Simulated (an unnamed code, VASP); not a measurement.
# Timings for Cd2S2: r²SCAN

The system is a slab of composition Cd2S2. A relaxation of the atoms and part of the cell at the r²SCAN level (4 atoms, 10×10×1 k mesh) finished in 3.8 min in the unnamed code, on 2 threads of an Arm Neoverse V1.

Starting cell: 4 atoms, edges of 3.934, 3.934 and 22.000 Å, angles of 90°. Relaxation of the atoms and part of the cell, run with the unnamed code. Further output: fields on a grid. Settings: plane waves to 500 eV with PAW; a 10×10×1 k mesh; no spin polarisation. r²SCAN took 3.8 min on 2 threads of an Arm Neoverse V1. Result: gap 2.68 eV.

Another structure of this composition: 4 atoms, edges of 4.231, 4.231 and 17.511 Å, angles of 90°, 90° and 120°. Single point with forces and stress, computed with VASP 6.6.1. Settings: plane waves to 400 eV with PAW (Cd, S); a 9×9×1 k mesh; no spin polarisation; PBE-D3(BJ). Result: gap 1.32 eV.

The r²SCAN run was launched with `dft run input.yaml --threads 2 --pin off --max-ram 5120MiB --backend cpu --events-out ev --progress --plain --runs-dir out`.

Each time is the wall time of a single run on a shared host, where other jobs can slow it. The unnamed code was a development build of December 2026, and later builds may differ in speed. Gaps lie between the cell's highest filled and lowest empty level on the k mesh. The results hold for the settings shown, and need not be converged.
